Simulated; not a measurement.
# Timings for LiBSiH5S: PBE, CCSD(T) and more

LiBSiH5S has 9 atoms, and is taken here with a charge of +1 and with spin multiplicity 1. A run at the CCSD(T)/def2-TZVPP level (204 basis functions) finished in 44 s, on 2 threads of an Arm Neoverse V2. Every run below took under a minute.

Neighbour distances include: Si–S 2.36 Å, B–Si 1.98 Å, Li–B 2.19 Å, S–H 1.35 Å. Single points, computed with an electronic-structure code. Settings: def2-TZVPP (204 functions). Each run used 2 threads of an Arm Neoverse V2.

| Method | Energy (hartree) | Correlation energy (hartree) | HOMO–LUMO gap (eV) | Wall time | Notes |
| --- | --- | --- | --- | --- | --- |
| PBE-D4 | −722.39284 | – | – | 2.3 s |  |
| r²SCAN-D4 | −722.70427 | – | – | 4.7 s |  |
| B3LYP-D4 | −722.84858 | – | – | 3.3 s |  |
| PBE0-D4 | −722.46746 | – | 3.60 | 3.0 s |  |
| ωB97M-V | −722.70441 | – | – | 10 s |  |
| CCSD(T) | −721.77512 | −0.51782 | – | 44 s | 11 frozen orbitals |

At the same numerical settings on the same kind of machine, r²SCAN-D4 took about 2.1 times as long as PBE-D4, ωB97M-V about 4.4 times and CCSD(T) about 19 times.

The CCSD(T) run was launched with `dft run in.yaml --threads 2 --pin off --events-out ev --progress --plain --max-ram 4352MiB`.

Each time is the wall time of a single run on a host shared with other jobs, which makes it rough. The program was a development build of December 2026, and later builds may differ in speed. Unless noted, its times include a search for a lower state from other starts. The results hold for the settings shown, and need not be converged.
